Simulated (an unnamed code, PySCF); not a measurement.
# The cost of calculations on C4H4N2OS

C4H4N2OS (SMILES CC(=O)c1csnn1) has 12 atoms, and is taken here as neutral and with spin multiplicity 1. An NMR calculation at the PBE0/pcSseg-1 level (163 basis functions) finished in PySCF.

Neighbour distances include: N–S 1.67 Å, C–S 1.70 Å, C–O 1.21 Å, N–N 1.25 Å. Single points, run with the unnamed code. Each run used 4 threads of an Arm Neoverse V1.
- r²SCAN-D4 (def2-SVP, 136 functions; no search from other starts): 2.1 s; energy −737.12308 hartree
- HF (STO-3G, 48 functions): 0.20 s; energy −726.38428 hartree

No ratio is drawn from the two times, since the runs differ in settings.

Neighbour distances include: N–S 1.67 Å, C–S 1.70 Å, C–O 1.21 Å, N–N 1.25 Å. NMR calculation with field gradients, computed with PySCF 2.14.0 (with in-house routines). Settings: pcSseg-1 (163 functions); density fitting; PBE0. Result: mean C shielding 50.2 ppm, mean H shielding 27.05 ppm, HOMO–LUMO gap 5.52 eV.

The r²SCAN-D4/def2-SVP run was launched with `dft run input.yaml --threads 4 --pin off --max-ram 7830MiB --events-out events.jsonl --progress --plain --runs-dir runs`.

Each time is the wall time of a single run on a host shared with other jobs, which makes it rough. The times of the unnamed code are those of a development build of December 2026. Unless noted, its times include a search for a lower state from other starts. The results hold for the settings shown, and need not be converged.
